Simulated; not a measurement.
CH5SiSn at 3 levels of theory: results, times and hardware

CH5SiSn (SMILES [CH2]1[SiH2][SnH]1) has 8 atoms, and is taken here as neutral and with spin multiplicity 2. A run at the CCSD(T)/def2-SVP level (83 basis functions) took 9.6 s, on 2 threads of an Intel Xeon 6975P-C (Granite Rapids). Every run below took under ten seconds.

Neighbour distances include: Sn–Si 2.83 Å, Sn–C 2.42 Å, Si–C 1.79 Å, Sn–H 1.79 Å. Single points, computed with an electronic-structure code. Settings: unrestricted; core potential. Each run used 2 threads of an Intel Xeon 6975P-C (Granite Rapids).

Method   Basis                       Energy (hartree)  Correlation energy (hartree)  Wall time  Notes
MP2      def2-TZVPP (193 functions)  −543.62996        −0.61005                      7.2 s      10 frozen orbitals
CCSD(T)  def2-SVP (83 functions)     −543.25984        −0.39647                      9.6 s      10 frozen orbitals

No cost ratio is given, since the runs differ in settings.

Another geometry was used too. Neighbour distances include: Sn–Si 2.78 Å, Sn–C 2.34 Å, Si–C 1.85 Å, Sn–H 1.80 Å. Single point, computed with an electronic-structure code. Settings: def2-SVP (83 functions); unrestricted; no search from other starts; core potential. r²SCAN-D4 took 1.6 s on 2 threads of an Intel Xeon 6975P-C (Granite Rapids). Result: energy −544.73771 hartree.

The CCSD(T)/def2-SVP run was launched with:
    dft run input.yaml --threads 2 --pin off --max-ram 4350MiB --events-out events.jsonl --progress --plain --runs-dir runs

Each time is the wall time of a single run on a host shared with other jobs, which makes it rough. The program was a development build of December 2026, and later builds may differ in speed. Unless noted, its times include a search for a lower state from other starts. The results hold for the settings shown, and need not be converged.
